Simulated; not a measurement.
# What HF and r²SCAN cost for GeNH2S

GeNH2S (SMILES [SH2+][N+]#[Ge-]) has 5 atoms, and is taken here with a charge of +1 and with spin multiplicity 1. A run at the r²SCAN-D4/def2-SVP level (74 basis functions) took 4.5 s, on 1 thread of an AMD EPYC (Zen 3). Every run below took under ten seconds.

Neighbour distances: Ge–N 1.68 Å, N–S 1.64 Å, S–H 1.37 Å. Single points, computed with an electronic-structure code. Hardware for each run: 1 thread of an AMD EPYC (Zen 3).
- r²SCAN-D4 (def2-SVP, 74 functions; no search from other starts): 4.5 s; energy −2530.33465 hartree
- HF (STO-3G, 34 functions): 0.95 s; energy −2499.57592 hartree

No cost ratio is given, since the runs differ in settings.

The r²SCAN-D4/def2-SVP run was launched with `dft run input.yaml --threads 1 --pin off --max-ram 2610MiB --events-out events.jsonl --progress --plain --runs-dir runs`.

Each time is the wall time of a single run on a host shared with other jobs, which makes it rough. The program was a development build of December 2026, and later builds may differ in speed. Unless noted, its times include a search for a lower state from other starts. Results belong to these settings; their convergence is not shown here.
